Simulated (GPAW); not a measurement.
# What PBE and r²SCAN cost for MoSe4

The system is a slab of composition MoSe4. A run at the r²SCAN level (5 atoms, 9×9×1 k mesh) finished in 9.3 min in GPAW, on 1 thread of an Arm Neoverse V2. Every run below took under ten minutes.

Cell: 5 atoms, edges of 3.320, 3.320 and 46.875 Å, angles of 90°, 90° and 120°. Single points with forces, computed with GPAW 26.7.0. Settings: plane waves to 450 eV with PAW; a 9×9×1 k mesh; no spin polarisation. Hardware for each run: 1 thread of an Arm Neoverse V2.

| Method | Gap (eV) | Largest force (eV/Å) | Wall time |
| --- | --- | --- | --- |
| PBE | none | 0.253 | 2.2 min |
| r²SCAN | none | 0.004 | 9.3 min |

At the same numerical settings on the same kind of machine, r²SCAN took about 4.3 times as long as PBE.

The r²SCAN run was launched with `OMP_NUM_THREADS=1 python run.py`.

Times are wall-clock times, each measured once on a shared host, where other jobs can slow it. Results belong to these settings; their convergence is not shown here.
